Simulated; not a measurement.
# CH9B2NSi at 11 levels of theory: results, times and hardware

CH9B2NSi (SMILES BN(B)[SiH2]C) has 14 atoms, and is taken here as neutral and with spin multiplicity 1. A run at the CCSD(T)/def2-TZVPP level (292 basis functions) took 4.1 min, on 4 threads of an Arm Neoverse V1. Every run below took under five minutes.

Neighbour distances include: Si–N 1.78 Å, Si–C 1.86 Å, B–N 1.42 to 1.43 Å, Si–H 1.49 Å. Single points, computed with an electronic-structure code. Each one ran with 4 threads of an Arm Neoverse V1.

| Method | Basis | Energy (hartree) | Correlation energy (hartree) | HOMO–LUMO gap (eV) | Dipole (D) | Wall time | Notes |
| --- | --- | --- | --- | --- | --- | --- | --- |
| LDA | def2-TZVPP (292 functions) | −434.97594 | – | 4.80 | – | 1.7 s |  |
| revPBE-D4 | def2-TZVPP (292 functions) | −437.51124 | – | 5.20 | – | 3.1 s |  |
| B97M-V | def2-TZVPP (292 functions) | −437.53635 | – | 5.81 | – | 13 s |  |
| r²SCAN-D4 | def2-TZVPP (292 functions) | −437.47499 | – | 5.82 | 1.44 | 6.5 s | also forces |
| HSE06-D4 | def2-TZVPP (292 functions) | −437.26964 | – | 6.67 | – | 4.3 s |  |
| LC-ωPBE | def2-TZVPP (292 functions) | −437.40336 | – | 12.48 | – | 3.5 s |  |
| PBE0-D4 | def2-TZVPP (292 functions) | −437.28683 | – | 7.45 | – | 4.0 s |  |
| PBE-QIDH | def2-TZVPP (292 functions) | −437.17741 | – | – | – | 7.5 s | 9 frozen orbitals |
| MP2 | def2-QZVPP (568 functions) | −436.78768 | −0.76230 | – | – | 42 s | 9 frozen orbitals |
| RPA@PBE | def2-TZVPP (292 functions) | −437.22708 | −1.27335 | – | – | 7.0 s | 9 frozen orbitals |
| CCSD(T) | def2-TZVPP (292 functions) | −436.81304 | −0.80434 | – | – | 4.1 min | 9 frozen orbitals |

With matching settings and hardware, PBE-QIDH/def2-TZVPP took about 4.4 times as long as LDA/def2-TZVPP, RPA@PBE/def2-TZVPP about 4.1 times and CCSD(T)/def2-TZVPP about 140 times. No ratio to LDA/def2-TZVPP is drawn for r²SCAN-D4/def2-TZVPP or MP2/def2-QZVPP, since the runs differ in settings.

The CCSD(T)/def2-TZVPP run was launched with `dft run in.yaml --threads 4 --pin off --events-out ev --progress --plain --max-ram 10444MiB`.

Times are wall-clock times, each measured once on a host shared with other jobs, which makes it rough. The program was a development build of December 2026, and later builds may differ in speed. Unless noted, its times include a search for a lower state from other starts. The results hold for the settings shown, and need not be converged.
